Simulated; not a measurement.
# Timings for C3H4Na: r²SCAN, CCSD(T) and more

C3H4Na has 8 atoms, and is taken here with a charge of −1 and with spin multiplicity 1. A run at the CCSD(T)/def2-SVPD level (110 basis functions) finished in 10 s, on 2 threads of an Arm Neoverse V1. Every run below took under a minute.

Neighbour distances: Na–C 2.55 to 2.61 Å, C–C 1.26 to 1.38 Å, Na–H 2.01 Å, C–H 1.08 to 1.10 Å. Single points, run with an electronic-structure code. Each run used 2 threads of an Arm Neoverse V1.

| Method | Basis | Energy (hartree) | Correlation energy (hartree) | Wall time | Notes |
| --- | --- | --- | --- | --- | --- |
| MP2 | def2-TZVPPD (214 functions) | −278.40880 | −0.69216 | 3.6 s | 4 frozen orbitals |
| CCSD(T) | def2-SVPD (110 functions) | −278.04012 | −0.50927 | 10 s | 4 frozen orbitals |

No ratio is drawn from the two times, since the runs differ in settings.

Another geometry was used too. Neighbour distances: Na–C 2.44 to 2.50 Å, C–C 1.23 to 1.38 Å, Na–H 1.65 Å, C–H 1.07 to 1.10 Å. Single point, run with an electronic-structure code. Settings: def2-SVPD (110 functions); no search from other starts. r²SCAN-D4 took 2.0 s on 2 threads of an Arm Neoverse V1. Result: energy −278.67342 hartree.

The CCSD(T)/def2-SVPD run was launched with `dft run input.yaml --threads 2 --pin off --max-ram 4350MiB --events-out events.jsonl --progress --plain --runs-dir runs`.

Times are wall-clock times, each measured once on a shared host, where other jobs can slow it. The program was a development build of December 2026, and later builds may differ in speed. Unless noted, its times include a search for a lower state from other starts. Results belong to these settings; their convergence is not shown here.
